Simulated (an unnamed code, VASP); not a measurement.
# How long does HSE06 take for LiTlS2?

The system is a crystal of composition LiTlS2. A run at the HSE06 level (4 atoms, 3×3×3 k mesh) took 38 min in VASP, with 1 MPI rank on an Intel Xeon.

Cell: 4 atoms, space group R3m, edges of 7.086 Å, angles of 33.3°, 23.88 Å³ per atom. Single points with forces and stress, computed with VASP 6.6.1. Settings: no spin polarisation. Each one ran with 1 MPI rank on an Intel Xeon.
- PBE (plane waves to 750 eV with PAW (Li_sv, S, Tl_d); 6×6×6 mesh): 5.2 min; gap 0.13 eV, pressure 1.3 GPa, largest force 0.187 eV/Å
- r²SCAN (plane waves to 830 eV with PAW (Li_sv, S, Tl_d); 6×6×6 mesh): 27 min; gap 0.40 eV, pressure −0.1 GPa, largest force 0.039 eV/Å
- HSE06 (plane waves to 650 eV with PAW (Li_sv, S, Tl_d); 3×3×3 mesh): 38 min; gap 1.07 eV, pressure −0.3 GPa, largest force 0.173 eV/Å

No ratio to PBE is drawn for r²SCAN or HSE06, since the runs differ in settings. The times of r²SCAN and HSE06 include a first step with PBE, which took 6.3 min and 46 s.

Starting cell: 8 atoms, space group R3m, edges of 12.362 Å, angles of 19.4°, 22.81 Å³ per atom. Relaxation of cell and atoms, computed with the unnamed code. Further output: fields on a grid. Settings: plane waves to 500 eV with PAW; a 6×6×6 k mesh; no spin polarisation; r²SCAN+rVV10. Result: relaxed volume 23.27 Å³/atom, no gap.

Each step of the HSE06 run was launched with `mpirun -np 1 vasp_std > vasp.out`.

Times are wall-clock times, each measured once on a shared host, where other jobs can slow it. The unnamed code was a development build of December 2026. Gaps are read on the k mesh, which can miss the band edges. Results belong to these settings; their convergence is not shown here.
